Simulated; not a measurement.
# The cost of calculations on CH3ClFSi

CH3ClFSi (SMILES Cl.[H][C-]=[SiH]F) has 7 atoms, and is taken here with a charge of −1 and with spin multiplicity 1. A run at the r²SCAN-D4/def2-SVPD level (118 basis functions) needed 1.6 s, on 2 threads of an Arm Neoverse V2. Every run below took under ten seconds.

Neighbour distances include: Si–F 1.78 Å, Si–C 1.71 Å, Cl–H 1.33 Å, Si–H 1.49 Å. No bond of normal length joins CH2FSi and HCl, which come within 1.51 Å. Single points, run with an electronic-structure code. Hardware for each run: 2 threads of an Arm Neoverse V2.

| Method | Basis | Energy (hartree) | Wall time | Notes |
| --- | --- | --- | --- | --- |
| r²SCAN-D4 | def2-SVPD (118 functions) | −888.98737 | 1.6 s | no search from other starts |
| HF | STO-3G (31 functions) | −877.02910 | 0.08 s |  |

No ratio is drawn from the two times, since the runs differ in settings.

The r²SCAN-D4/def2-SVPD run was launched with `dft run input.yaml --threads 2 --pin off --max-ram 4350MiB --events-out events.jsonl --progress --plain --runs-dir runs`.

Each time is the wall time of a single run on a host shared with other jobs, which makes it rough. The program was a development build of December 2026, and later builds may differ in speed. Unless noted, its times include a search for a lower state from other starts. Results belong to these settings; their convergence is not shown here.
